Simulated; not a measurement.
The cost of calculations on C2H6F2SSi

C2H6F2SSi (SMILES CC[Si](F)(F)S) has 12 atoms, and is taken here as neutral and with spin multiplicity 1. A run at the CCSD(T)/def2-SVP level (122 basis functions) took 26 s, on 2 threads of an Intel Xeon at 2.7 GHz. Every run below took under a minute.

Neighbour distances include: Si–S 2.13 Å, Si–F 1.61 to 1.62 Å, Si–C 1.85 Å, C–C 1.53 Å. Single points, computed with an electronic-structure code. Hardware for each run: 2 threads of an Intel Xeon at 2.7 GHz.

Method   Basis                       Energy (hartree)  Correlation energy (hartree)  Wall time  Notes
MP2      def2-TZVPP (292 functions)  −966.05013        −1.14482                      15 s       14 frozen orbitals
CCSD(T)  def2-SVP (122 functions)    −965.26429        −0.95588                      26 s       14 frozen orbitals

No cost ratio is given, since the runs differ in settings.

Another geometry was used too. Neighbour distances include: Si–S 2.13 Å, Si–F 1.60 Å, Si–C 1.89 Å, C–C 1.53 Å. Single point, computed with an electronic-structure code. Settings: def2-SVP (122 functions); no search from other starts. r²SCAN-D4 took 2.7 s on 2 threads of an Intel Xeon at 2.7 GHz. Result: energy −966.74785 hartree.

The CCSD(T)/def2-SVP run was launched with:
    dft run input.yaml --threads 2 --pin off --max-ram 4350MiB --events-out events.jsonl --progress --plain --runs-dir runs

Times are wall-clock times, each measured once on a shared host, where other jobs can slow it. The times of the program are those of a development build of December 2026. Unless noted, its times include a search for a lower state from other starts. The results hold for the settings shown, and need not be converged.
